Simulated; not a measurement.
# Timings for C6H14Br2HfN4: PBE and PBE0

C6H14Br2HfN4 has 27 atoms, and is taken here with a charge of +1 and with spin multiplicity 2. A run at the PBE0-D4/def2-SVP level (306 basis functions) took 38 s, on 4 threads of an Arm Neoverse V2.

Neighbour distances include: Hf–Br 2.57 Å, Hf–N 2.21 to 2.24 Å, Hf–C 2.64 Å, C–N 1.32 to 1.44 Å. Single points, run with an electronic-structure code. Settings: def2-SVP (306 functions); unrestricted; no search from other starts; core potential. Hardware for each run: 4 threads of an Arm Neoverse V2.

| Method | Energy (hartree) | Wall time | Notes |
| --- | --- | --- | --- |
| PBE-D4 | −5650.13932 | 21 s | started from an earlier run |
| PBE0-D4 | −5650.31123 | 38 s |  |

No cost ratio is given, since the runs differ in settings.

The PBE0-D4 run was launched with `dft run in.yaml --threads 4 --pin off --events-out ev --progress --plain --max-ram 6963MiB`.

Each time is the wall time of a single run on a shared host, where other jobs can slow it. The times of the program are those of a development build of December 2026. Results belong to these settings; their convergence is not shown here.
